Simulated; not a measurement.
# The cost of calculations on PbF2

The system is a crystal of composition PbF2. A relaxation of cell and atoms at the HSE06 level (12 atoms, 3×5×2 k mesh) finished in 16 min, on 4 threads of an Arm Neoverse N1.

Starting cell: 12 atoms, space group Pnma, edges of 6.457, 3.907 and 7.666 Å, angles of 90°, 16.12 Å³ per atom. Relaxations of cell and atoms, run with an electronic-structure code. Further output: fields on a grid. Settings: plane waves to 520 eV with PAW; no spin polarisation.
- PBE (5×8×4 mesh): 1.9 min on 4 threads of an Intel Xeon Platinum 8488C (Sapphire Rapids); relaxed volume 16.98 Å³/atom, gap 4.42 eV
- r²SCAN (5×8×4 mesh): 2.9 min on 4 threads of an Arm Neoverse V1; relaxed volume 15.96 Å³/atom, gap 4.78 eV
- HSE06 (3×5×2 mesh): 16 min on 4 threads of an Arm Neoverse N1; relaxed volume 16.61 Å³/atom, gap 5.72 eV

No ratio to PBE is drawn for r²SCAN or HSE06, since the runs differ in hardware or settings. The cell relaxes to 15.96 Å³ per atom with r²SCAN, against 16.98 with PBE.

The HSE06 run was launched with `dft run input.yaml --threads 4 --pin off --max-ram 10240MiB --backend cpu --events-out ev --progress --plain --runs-dir out`.

Times are wall-clock times, each measured once on a shared host, where other jobs can slow it. The program was a development build of December 2026, and later builds may differ in speed. Gaps are read on the k mesh, which can miss the band edges. Results belong to these settings; their convergence is not shown here.
